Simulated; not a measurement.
# What PBE and CCSDT(Q) cost for GaNHCl

GaNHCl has 4 atoms, and is taken here as neutral and with spin multiplicity 1. A run at the CCSDT(Q)/cc-pVDZ level (64 basis functions) needed 21 s, on 1 thread of an Arm Neoverse V2. Every run below took under a minute.

Neighbour distances: Ga–Cl 2.10 Å, Ga–N 1.71 Å, N–H 1.02 Å. Single points, computed with an electronic-structure code. Hardware for each run: 1 thread of an Arm Neoverse V2.

| Method | Basis | Energy (hartree) | Correlation energy (hartree) | Wall time | Notes |
| --- | --- | --- | --- | --- | --- |
| PBE | cc-pVDZ (64 functions) | −2439.83743 | – | 2.4 s | unrestricted |
| r²SCAN | cc-pVDZ (64 functions) | −2440.30572 | – | 6.0 s | unrestricted |
| HF | cc-pVDZ (64 functions) | −2437.73390 | – | 4.3 s | unrestricted |
| B3LYP | cc-pVDZ (64 functions) | −2440.43834 | – | 3.0 s | unrestricted |
| PBE0 | cc-pVDZ (64 functions) | −2439.90723 | – | 3.2 s | unrestricted |
| ωB97M-V | cc-pVDZ (64 functions) | −2440.22968 | – | 12 s | unrestricted |
| B2PLYP | cc-pVDZ (64 functions) | −2439.76497 | – | 7.0 s | 20 frozen orbitals; unrestricted |
| MP2 | cc-pVDZ (64 functions) | −2438.12889 | −0.39571 | 2.0 s | 15 frozen orbitals; unrestricted; no search from other starts |
| RPA@PBE | cc-pVDZ (64 functions) | −2438.27807 | −0.58678 | 3.0 s | 20 frozen orbitals; unrestricted |
| CCSD(T) | cc-pVDZ (64 functions) | −2438.13918 | −0.40601 | 1.4 s | 20 frozen orbitals |
| CCSD(T) | aug-cc-pVDZ (95 functions) | −2438.17606 | −0.42947 | 3.5 s | 20 frozen orbitals |
| CCSDT(Q) | cc-pVDZ (64 functions) | −2438.14201 | −0.40883 | 21 s | 20 frozen orbitals |

On like hardware and at like settings, CCSDT(Q)/cc-pVDZ took about 15 times as long as CCSD(T)/cc-pVDZ. ⟨S²⟩ of the unrestricted determinant reaches 0.21, against 0.00 for a pure spin state. CCSDT(Q)/cc-pVDZ lies 2.83 millihartree below CCSD(T)/cc-pVDZ.

Another geometry was used too. Neighbour distances: Ga–Cl 2.09 Å, Ga–N 1.73 Å, N–H 0.97 Å. The geometry need not be a minimum. Single points, computed with an electronic-structure code. Hardware for each run: 1 thread of an Arm Neoverse V2.

| Method | Basis | Energy (hartree) | Wall time | Notes |
| --- | --- | --- | --- | --- |
| PBE | cc-pVDZ (64 functions) | −2439.83304 | 2.3 s | unrestricted |
| FIC-NEVPT4(SD)(4,3) | STO-3G (33 functions) | −2409.92319 | 0.81 s | frozen core; no search from other starts |
| full CI | STO-3G (33 functions) | −2409.93845 | 12 s | 20 frozen orbitals; also forces |

No ratio to PBE/cc-pVDZ is drawn for FIC-NEVPT4(SD)(4,3)/STO-3G or full CI/STO-3G, since the runs differ in settings.

The CCSDT(Q)/cc-pVDZ run was launched with `dft run in.yaml --threads 1 --pin off --events-out ev --progress --plain --max-ram 2393MiB`.

Each time is the wall time of a single run on a shared host, where other jobs can slow it. The times of the program are those of a development build of December 2026. Unless noted, its times include a search for a lower state from other starts. Results belong to these settings; their convergence is not shown here.
